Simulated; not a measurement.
# How long does CCSD(T) take for C2H3AlBNa?

C2H3AlBNa has 8 atoms, and is taken here as neutral and with spin multiplicity 1. A run at the CCSD(T)/def2-SVP level (90 basis functions) finished in 9.3 s, on 1 thread of an Arm Neoverse V1.

Neighbour distances include: Na–Al 2.89 Å, Al–C 2.05 to 2.18 Å, Al–B 2.17 Å, Na–C 2.42 Å. Single points, run with an electronic-structure code. Each run used 1 thread of an Arm Neoverse V1.

| Method | Basis | Energy (hartree) | Correlation energy (hartree) | HOMO–LUMO gap (eV) | Dipole (D) | Wall time | Notes |
| --- | --- | --- | --- | --- | --- | --- | --- |
| PBE0 | def2-TZVPD (216 functions) | −507.25099 | – | 3.01 | 7.20 | 15 s | also forces |
| MP2 | def2-TZVPP (209 functions) | −506.60537 | −0.67860 | – | – | 9.9 s | 9 frozen orbitals |
| CCSD(T) | def2-SVP (90 functions) | −506.15110 | −0.47916 | – | – | 9.3 s | 9 frozen orbitals |

No ratio to PBE0/def2-TZVPD is drawn for MP2/def2-TZVPP or CCSD(T)/def2-SVP, since the runs differ in settings.

The CCSD(T)/def2-SVP run was launched with `dft run input.yaml --threads 1 --pin off --max-ram 2610MiB --events-out events.jsonl --progress --plain --runs-dir runs`.

Each time is the wall time of a single run on a shared host, where other jobs can slow it. The program was a development build of December 2026, and later builds may differ in speed. Unless noted, its times include a search for a lower state from other starts. The results hold for the settings shown, and need not be converged.
